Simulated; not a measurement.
# SiF: results and run times by method

The system is a crystal of composition SiF. A run at the HSE06 level (4 atoms, 6×6×4 k mesh) took 7.7 min, on 1 thread of an Intel Xeon 6975P-C (Granite Rapids).

Cell: 4 atoms, space group P-3m1, edges of 3.971, 3.971 and 6.261 Å, angles of 90°, 90° and 120°, 21.37 Å³ per atom. Single points, computed with an electronic-structure code. Settings: plane waves to 420 eV with PAW; no spin polarisation. Hardware for each run: 1 thread of an Intel Xeon 6975P-C (Granite Rapids).
- PBE (12×12×6 mesh; started from an earlier run; also analysis of states): 5.0 s; gap 0.56 eV
- PBEsol (12×12×6 mesh; also forces, stress, bands on a path, DOS, Bader charges, populations and fields on a grid): 63 s; gap 0.47 eV, pressure −1.2 GPa, largest force 0.285 eV/Å
- HSE06 (6×6×4 mesh; also forces, stress, bands on a path, DOS, populations and fields on a grid): 7.7 min; gap 1.45 eV, pressure −2.0 GPa, largest force 0.644 eV/Å

No ratio to PBE is drawn for HSE06, since the runs differ in settings.

The HSE06 run was launched with `dft run input.yaml --threads 1 --pin off --max-ram 2560MiB --backend cpu --events-out ev --progress --plain --runs-dir out`.

Each time is the wall time of a single run on a host shared with other jobs, which makes it rough. The times of the program are those of a development build of December 2026. Gaps are read on the k mesh, which can miss the band edges. Results belong to these settings; their convergence is not shown here.
